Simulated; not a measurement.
# How long does B3LYP take for H8O4?

H8O4 (SMILES O.O.O.O) has 12 atoms, and is taken here as neutral and with spin multiplicity 1. A geometry optimisation at the B3LYP-D4/def2-TZVPP level (236 basis functions) needed 49 s, on 4 threads of an Intel Xeon Platinum 8259CL (Cascade Lake). Every run below took under a minute.

Neighbour distances at the start: O–H 0.97 to 1.01 Å. No bond of normal length joins H2O, H2O, H2O and H2O, which come within 1.65 Å. Geometry optimisations, run with an electronic-structure code.

| Method | Basis | Energy (hartree) | Wall time | Hardware |
| --- | --- | --- | --- | --- |
| PBE-D4 | def2-SVP (96 functions) | −305.17614 | 4.6 s | 4 threads, Arm Neoverse V2 |
| r²SCAN-D4 | def2-TZVPP (236 functions) | −305.74545 | 43 s | 4 threads, Intel Xeon Platinum 8259CL (Cascade Lake) |
| HF | 6-31G* (76 functions) | −304.09019 | 2.8 s | 4 threads, Arm Neoverse V2 |
| B3LYP-D4 | def2-TZVPP (236 functions) | −305.91940 | 49 s | 4 threads, Intel Xeon Platinum 8259CL (Cascade Lake) |
| PBE0-D4 | def2-TZVPP (236 functions) | −305.57632 | 20 s | 4 threads, Arm Neoverse V1 |

No ratio to PBE-D4/def2-SVP is drawn for r²SCAN-D4/def2-TZVPP, B3LYP-D4/def2-TZVPP or PBE0-D4/def2-TZVPP, since the runs differ in hardware and settings.

The B3LYP-D4/def2-TZVPP run was launched with `dft run input.yaml --threads 4 --pin off --max-ram 10240MiB --backend cpu --events-out ev --progress --plain --runs-dir out`.

Each time is the wall time of a single run on a shared host, where other jobs can slow it. The times of the program are those of a development build of December 2026. Unless noted, its times include a search for a lower state from other starts. Results belong to these settings; their convergence is not shown here.
